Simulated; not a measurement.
What r²SCAN and CCSD(T) cost for C4H7FO2S

C4H7FO2S (SMILES CC1(F)COS(=O)C1) has 15 atoms, and is taken here as neutral and with spin multiplicity 1. A run at the CCSD(T)/def2-SVP level (151 basis functions) needed 49 s, on 4 threads of an Arm Neoverse V1. Every run below took under a minute.

Neighbour distances include: S–O 1.49 to 1.71 Å, C–S 1.87 Å, C–F 1.39 Å, C–O 1.42 Å. Single points, computed with an electronic-structure code. Each run used 4 threads of an Arm Neoverse V1.

Method   Basis                       Energy (hartree)  Correlation energy (hartree)  Wall time  Notes
MP2      def2-TZVPP (357 functions)  −803.95082        −1.58282                      12 s       12 frozen orbitals
CCSD(T)  def2-SVP (151 functions)    −803.05639        −1.34515                      49 s       12 frozen orbitals

No cost ratio is given, since the runs differ in settings.

Another geometry was used too. Neighbour distances include: S–O 1.44 to 1.67 Å, C–S 1.87 Å, C–F 1.39 Å, C–O 1.40 Å. Single point, computed with an electronic-structure code. Settings: def2-SVP (151 functions); no search from other starts. r²SCAN-D4 took 2.5 s on 4 threads of an Arm Neoverse V1. Result: energy −804.39857 hartree.

The CCSD(T)/def2-SVP run was launched with:
    dft run input.yaml --threads 4 --pin off --max-ram 7830MiB --events-out events.jsonl --progress --plain --runs-dir runs

Times are wall-clock times, each measured once on a host shared with other jobs, which makes it rough. The times of the program are those of a development build of December 2026. Unless noted, its times include a search for a lower state from other starts. Results belong to these settings; their convergence is not shown here.
